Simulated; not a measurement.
# How long does r²SCAN take for C3HZn?

C3HZn (SMILES [C]1C=[C][Zn]1) has 5 atoms, and is taken here as neutral and with spin multiplicity 2. A run at the r²SCAN-D4/def2-SVP level (78 basis functions) took 3.9 s, on 1 thread of an Arm Neoverse V2. Every run below took under ten seconds.

Neighbour distances: Zn–C 2.00 Å, C–C 1.36 Å, C–H 1.07 Å. Single points, run with an electronic-structure code. Settings: unrestricted. Hardware for each run: 1 thread of an Arm Neoverse V2.

| Method | Basis | Energy (hartree) | Wall time | Notes |
| --- | --- | --- | --- | --- |
| r²SCAN-D4 | def2-SVP (78 functions) | −1893.62032 | 3.9 s | no search from other starts |
| HF | STO-3G (34 functions) | −1870.05288 | 5.7 s |  |

No cost ratio is given, since the runs differ in settings. ⟨S²⟩ of the unrestricted determinant reaches 2.85, against 0.75 for a pure spin state.

The r²SCAN-D4/def2-SVP run was launched with `dft run input.yaml --threads 1 --pin off --max-ram 2610MiB --events-out events.jsonl --progress --plain --runs-dir runs`.

Times are wall-clock times, each measured once on a shared host, where other jobs can slow it. The program was a development build of December 2026, and later builds may differ in speed. Unless noted, its times include a search for a lower state from other starts. The results hold for the settings shown, and need not be converged.
